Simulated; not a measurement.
# How long does CCSD(T) take for C8H4N2?

C8H4N2 (SMILES C#Cc1ccc(C#N)nc1) has 14 atoms, and is taken here as neutral and with spin multiplicity 1. A run at the CCSD(T)/def2-SVP level (160 basis functions) needed 3.0 min, on 2 threads of an Intel Xeon at 2.5 GHz (Skylake/Cascade Lake). Every run below took under five minutes.

Neighbour distances: C–N 1.16 to 1.34 Å, C–C 1.21 to 1.45 Å, C–H 1.07 to 1.10 Å. Single points, run with an electronic-structure code. Each one ran with 2 threads of an Intel Xeon at 2.5 GHz (Skylake/Cascade Lake).

| Method | Basis | Energy (hartree) | Correlation energy (hartree) | Wall time | Notes |
| --- | --- | --- | --- | --- | --- |
| MP2 | def2-TZVPP (366 functions) | −415.83702 | −1.59711 | 63 s | 10 frozen orbitals |
| CCSD(T) | def2-SVP (160 functions) | −415.19445 | −1.41745 | 3.0 min | 10 frozen orbitals |

No ratio is drawn from the two times, since the runs differ in settings.

Another geometry was used too. Neighbour distances: C–N 1.15 to 1.33 Å, C–C 1.20 to 1.42 Å, C–H 1.05 to 1.08 Å. Single point, run with an electronic-structure code. Settings: def2-SVP (160 functions); no search from other starts. r²SCAN-D4 took 6.3 s on 2 threads of an Intel Xeon at 2.5 GHz (Skylake/Cascade Lake). Result: energy −416.11822 hartree, HOMO–LUMO gap 3.78 eV.

The CCSD(T)/def2-SVP run was launched with `dft run input.yaml --threads 2 --pin off --max-ram 5220MiB --events-out events.jsonl --progress --plain --runs-dir runs`.

Each time is the wall time of a single run on a shared host, where other jobs can slow it. The program was a development build of December 2026, and later builds may differ in speed. Unless noted, its times include a search for a lower state from other starts. The results hold for the settings shown, and need not be converged.
